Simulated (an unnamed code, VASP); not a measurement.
# Mg at 4 levels of theory: results, times and hardware

The system is a crystal of composition Mg. A run at the HSE06 level (1 atom, 6×6×6 k mesh) finished in 68 s in VASP, with 1 MPI rank on an AMD EPYC 7R43 (Zen 3).

Cell: 1 atom, space group Im-3m, edges of 3.071 Å, angles of 109.5°, 22.29 Å³ per atom. Single points, run with VASP 6.6.1. Settings: no spin polarisation.

| Method | Basis | k mesh | Gap (eV) | Pressure (GPa) | Wall time | Hardware | Notes |
| --- | --- | --- | --- | --- | --- | --- | --- |
| PBE | PAW (Mg), 520 eV | 8×8×8 | none | 0.8 | 9.7 s | 1 MPI rank, AMD EPYC 7R43 (Zen 3) | also fields on a grid |
| r²SCAN | PAW (Mg), 660 eV | 8×8×8 | none | −0.1 | 19 s | 1 MPI rank, Intel Xeon |  |
| B3LYP5 | PAW (Mg), 520 eV | 8×8×8 | none | 1.0 | 6.3 min | 1 MPI rank, AMD EPYC 7R43 (Zen 3) |  |
| HSE06 | PAW (Mg), 520 eV | 6×6×6 | none | 0.9 | 68 s | 1 MPI rank, AMD EPYC 7R43 (Zen 3) |  |

No ratio to PBE is drawn for r²SCAN, B3LYP5 or HSE06, since the runs differ in hardware or settings. The times of r²SCAN, B3LYP5 and HSE06 include a first step with PBE, which took 4.1 s, 4.1 s and 2.5 s.

The starting cell is the same as above. Relaxations of cell and atoms, run with the unnamed code. Settings: a 16×16×16 k mesh; no spin polarisation.

| Method | Basis | Relaxed volume (Å³/atom) | Gap (eV) | Hardware | Notes |
| --- | --- | --- | --- | --- | --- |
| PBE | PAW, 420 eV | 22.94 | none | 1 thread, Arm Neoverse V1 |  |
| r²SCAN | PAW, 500 eV | 22.51 | none | 2 threads, Intel Xeon Platinum 8488C (Sapphire Rapids) | also fields on a grid |

Each step of the HSE06 run was launched with `mpirun -np 1 vasp_std > vasp.out`.

Times are wall-clock times, each measured once on a host shared with other jobs, which makes it rough. The unnamed code was a development build of December 2026. Results belong to these settings; their convergence is not shown here.
